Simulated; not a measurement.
C2BNa: results and run times by method

C2BNa has 4 atoms, and is taken here with a charge of −1 and with spin multiplicity 2. A run at the r²SCAN-D4/def2-SVPD level (78 basis functions) took 11 s, on 1 thread of an Intel Xeon at 2.5 GHz (Skylake/Cascade Lake). Every run below took under a minute.

Neighbour distances: Na–C 2.35 Å, C–C 1.55 Å, B–C 1.47 Å. Single points, computed with an electronic-structure code. Settings: unrestricted. Each run used 1 thread of an Intel Xeon at 2.5 GHz (Skylake/Cascade Lake).

Method     Basis                     Energy (hartree)  Wall time  Notes
r²SCAN-D4  def2-SVPD (78 functions)  −262.93890        11 s       no search from other starts
HF         STO-3G (24 functions)     −258.49106        0.62 s

No ratio is drawn from the two times, since the runs differ in settings. ⟨S²⟩ of the unrestricted determinant reaches 1.19, against 0.75 for a pure spin state.

The r²SCAN-D4/def2-SVPD run was launched with:
    dft run input.yaml --threads 1 --pin off --max-ram 2610MiB --events-out events.jsonl --progress --plain --runs-dir runs

Each time is the wall time of a single run on a host shared with other jobs, which makes it rough. The times of the program are those of a development build of December 2026. Unless noted, its times include a search for a lower state from other starts. The results hold for the settings shown, and need not be converged.
